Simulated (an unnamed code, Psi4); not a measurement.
# CH2BN: results and run times by method

CH2BN (SMILES [BH2-]C#N) has 5 atoms, and is taken here with a charge of −1 and with spin multiplicity 2.

Neighbour distances: C–N 1.19 Å, B–C 1.46 Å, B–H 1.21 Å. Single points, computed with the unnamed code. Settings: STO-3G (17 functions); unrestricted. Each one ran with 1 thread of an Arm Neoverse V1.

| Method | Energy (hartree) | Correlation energy (hartree) | Wall time | Notes |
| --- | --- | --- | --- | --- |
| PBE | −117.11495 | – | 1.4 s |  |
| revPBE | −117.25364 | – | 1.4 s |  |
| r²SCAN | −117.21681 | – | 4.2 s |  |
| HF | −116.52306 | – | 0.12 s |  |
| B3LYP | −117.27076 | – | 1.7 s |  |
| HSE06 | −117.12533 | – | 2.1 s |  |
| ωB97M-V | −117.24714 | – | 20 s |  |
| B2PLYP | −117.07426 | – | 1.9 s | 3 frozen orbitals |
| MP2 | −116.66572 | −0.14267 | 0.12 s | 3 frozen orbitals |
| RPA@PBE | −116.78502 | −0.28174 | 1.7 s | 3 frozen orbitals |
| CCSD(T) | −116.71197 | −0.18892 | 0.26 s | 3 frozen orbitals |
| CCSDT | −116.71254 | −0.18948 | 1.2 s | 3 frozen orbitals |
| CCSDT(Q) | −116.71372 | −0.19066 | 1.6 s | 3 frozen orbitals |
| CCSDTQ | −116.71396 | −0.19091 | 70 s | 3 frozen orbitals |
| full CI | −116.71403 | – | 2.7 min | 3 frozen orbitals |

No ratio to PBE is drawn for the higher levels, because of different settings or searches for a lower state. ⟨S²⟩ of the unrestricted determinant reaches 1.01, against 0.75 for a pure spin state. CCSDTQ lies 1.99 millihartree below CCSD(T).

The geometry is the same as above. Single points, run with Psi4 1.11. Settings: unrestricted.

| Method | Basis | Energy (hartree) | Correlation energy (hartree) | Notes |
| --- | --- | --- | --- | --- |
| r²SCAN | cc-pVTZ (118 functions) | −118.88172 | – | also forces |
| PBE0-D3(BJ) | aug-cc-pwCVTZ (223 functions) | −118.80774 | – | density fitting |
| B2PLYP | pcseg-1 (52 functions) | −118.75611 | – | 3 frozen orbitals; density fitting for correlation |
| MP2 | jun-cc-pVTZ (145 functions) | −118.64620 | −0.44794 | 3 frozen orbitals; density fitting for correlation |
| CCSD(T) | aug-cc-pVDZ (87 functions) | −118.59803 | −0.42601 | 3 frozen orbitals |

No ratio to r²SCAN/cc-pVTZ is drawn for the higher levels, since the runs differ in hardware or settings. The highest filled level lies above zero in at least one run, where the extra charge is then held only by the finite basis.

The MP2/jun-cc-pVTZ run was launched with `psi4 --qcschema job.json -n 1 --memory 1600MB`.

Times are wall-clock times, each measured once on a shared host, where other jobs can slow it. The times of the unnamed code are those of a development build of December 2026. Unless noted, its times include a search for a lower state from other starts. The results hold for the settings shown, and need not be converged.
